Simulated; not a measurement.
Timings for GdNi5: PBE and r²SCAN

The system is a crystal of composition GdNi5. A relaxation of cell and atoms at the r²SCAN level (6 atoms, 12×12×10 k mesh) needed 6.1 min, on 4 threads of an Arm Neoverse V2. Every run below took under ten minutes.

Starting cell: 6 atoms, space group P6/mmm, edges of 4.906, 4.906 and 3.971 Å, angles of 90°, 90° and 120°, 13.79 Å³ per atom. Relaxations of cell and atoms, run with an electronic-structure code. Further output: populations. Settings: a 12×12×10 k mesh; spin-polarised.

Method  Basis        Relaxed volume (Å³/atom)  Gap (eV)  Net moment (μB)  Wall time  Hardware
PBE     PAW, 420 eV  13.78                     none      5.48             7.0 min    1 thread, Arm Neoverse V2
r²SCAN  PAW, 500 eV  13.37                     none      5.16             6.1 min    4 threads, Arm Neoverse V2

No cost ratio is given, since the runs differ in hardware and settings.

The r²SCAN run was launched with:
    dft run input.yaml --threads 4 --pin off --max-ram 8192MiB --backend cpu --events-out ev --progress --plain --runs-dir out

Times are wall-clock times, each measured once on a host shared with other jobs, which makes it rough. The times of the program are those of a development build of December 2026. With spin, its times can include a search for a lower state. Some runs may not have reached the lowest state. The results hold for the settings shown, and need not be converged.
